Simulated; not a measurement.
# Timings for C2H4AlFO: LDA, CCSD(T) and more

C2H4AlFO (SMILES C=[C](F)[AlH][OH]) has 9 atoms, and is taken here as neutral and with spin multiplicity 1. A run at the CCSD(T)/def2-TZVPP level (222 basis functions) took 71 s, on 2 threads of an Intel Xeon Platinum 8581C (Emerald Rapids). Every run below took under five minutes.

Neighbour distances include: Al–O 1.69 Å, Al–C 1.95 Å, C–F 1.36 Å, C–C 1.33 Å. Single points, computed with an electronic-structure code. Hardware for each run: 2 threads of an Intel Xeon Platinum 8581C (Emerald Rapids).

| Method | Basis | Energy (hartree) | Correlation energy (hartree) | HOMO–LUMO gap (eV) | Dipole (D) | Wall time | Notes |
| --- | --- | --- | --- | --- | --- | --- | --- |
| LDA | def2-TZVPP (222 functions) | −493.29999 | – | 4.29 | – | 1.0 s |  |
| revPBE-D4 | def2-TZVPP (222 functions) | −496.13813 | – | 4.36 | – | 1.4 s |  |
| B97M-V | def2-TZVPP (222 functions) | −496.14382 | – | 4.73 | – | 5.5 s |  |
| r²SCAN-D4 | def2-TZVPP (222 functions) | −496.10582 | – | 4.79 | 1.81 | 3.2 s | also forces |
| HSE06-D4 | def2-TZVPP (222 functions) | −495.85413 | – | 5.58 | – | 2.5 s |  |
| PBE0-D4 | def2-TZVPP (222 functions) | −495.87236 | – | 6.35 | – | 2.3 s |  |
| ωB97X-V | def2-TZVPP (222 functions) | −496.13301 | – | 10.66 | – | 5.5 s |  |
| PBE-QIDH | def2-TZVPP (222 functions) | −495.74416 | – | – | – | 4.4 s | 9 frozen orbitals |
| MP2 | def2-QZVPP (418 functions) | −495.40113 | −0.95259 | – | – | 17 s | 9 frozen orbitals |
| RPA@PBE | def2-TZVPP (222 functions) | −495.77066 | −1.40088 | – | – | 4.9 s | 9 frozen orbitals |
| CCSD(T) | def2-TZVPP (222 functions) | −495.37196 | −0.94223 | – | – | 71 s | 9 frozen orbitals |

On like hardware and at like settings, PBE-QIDH/def2-TZVPP took about 4.4 times as long as LDA/def2-TZVPP, RPA@PBE/def2-TZVPP about 4.9 times and CCSD(T)/def2-TZVPP about 71 times. No ratio to LDA/def2-TZVPP is drawn for r²SCAN-D4/def2-TZVPP or MP2/def2-QZVPP, since the runs differ in settings.

The CCSD(T)/def2-TZVPP run was launched with `dft run in.yaml --threads 2 --pin off --events-out ev --progress --plain --max-ram 4352MiB`.

Each time is the wall time of a single run on a host shared with other jobs, which makes it rough. The times of the program are those of a development build of December 2026. Unless noted, its times include a search for a lower state from other starts. The results hold for the settings shown, and need not be converged.
